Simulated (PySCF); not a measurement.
# The cost of calculations on GdOF

GdOF has 3 atoms, and is taken here as neutral and with spin multiplicity 1. A run at the TPSS level (61 basis functions) finished in 2.4 s in PySCF, on 2 threads of an Arm Neoverse V2, building on an earlier run. Every run below took under ten seconds.

Neighbour distances: Gd–F 2.05 Å, Gd–O 1.84 Å. Single points with forces, computed with PySCF 2.14.0. Settings: Gd lcecp-1-SVP with ECP53, O def2-SVP, F def2-SVP (61 functions); density fitting; 7 f electrons in the core, outside the multiplicity; started from an earlier run. Each one ran with 2 threads of an Arm Neoverse V2.

| Method | Energy (hartree) | HOMO–LUMO gap (eV) | Dipole (D) | Wall time |
| --- | --- | --- | --- | --- |
| PBE | −210.77500 | 2.31 | 6.97 | 1.9 s |
| TPSS | −210.94548 | 2.49 | 7.18 | 2.4 s |

No cost ratio is given, because of a start from an earlier run.

The TPSS run was launched with `OMP_NUM_THREADS=2 python run.py`.

Each time is the wall time of a single run on a host shared with other jobs, which makes it rough. Results belong to these settings; their convergence is not shown here.
